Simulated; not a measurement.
# InGaBNH6 at 2 levels of theory: results, times and hardware

InGaBNH6 has 10 atoms, and is taken here as neutral and with spin multiplicity 1. A run at the CCSD(T)/def2-SVP level (116 basis functions) finished in 21 s, on 2 threads of an Arm Neoverse V1. Every run below took under a minute.

Neighbour distances include: In–N 2.43 Å, In–B 2.78 Å, Ga–N 1.99 Å, Ga–B 2.05 Å. Single points, run with an electronic-structure code. Settings: core potential. Hardware for each run: 2 threads of an Arm Neoverse V1.

| Method | Basis | Energy (hartree) | Correlation energy (hartree) | Wall time | Notes |
| --- | --- | --- | --- | --- | --- |
| MP2 | def2-TZVPP (244 functions) | −2196.00230 | −0.87002 | 9.0 s | 15 frozen orbitals |
| CCSD(T) | def2-SVP (116 functions) | −2195.42374 | −0.63939 | 21 s | 15 frozen orbitals |

No ratio is drawn from the two times, since the runs differ in settings.

The CCSD(T)/def2-SVP run was launched with `dft run input.yaml --threads 2 --pin off --max-ram 4350MiB --events-out events.jsonl --progress --plain --runs-dir runs`.

Times are wall-clock times, each measured once on a host shared with other jobs, which makes it rough. The times of the program are those of a development build of December 2026. Unless noted, its times include a search for a lower state from other starts. Results belong to these settings; their convergence is not shown here.
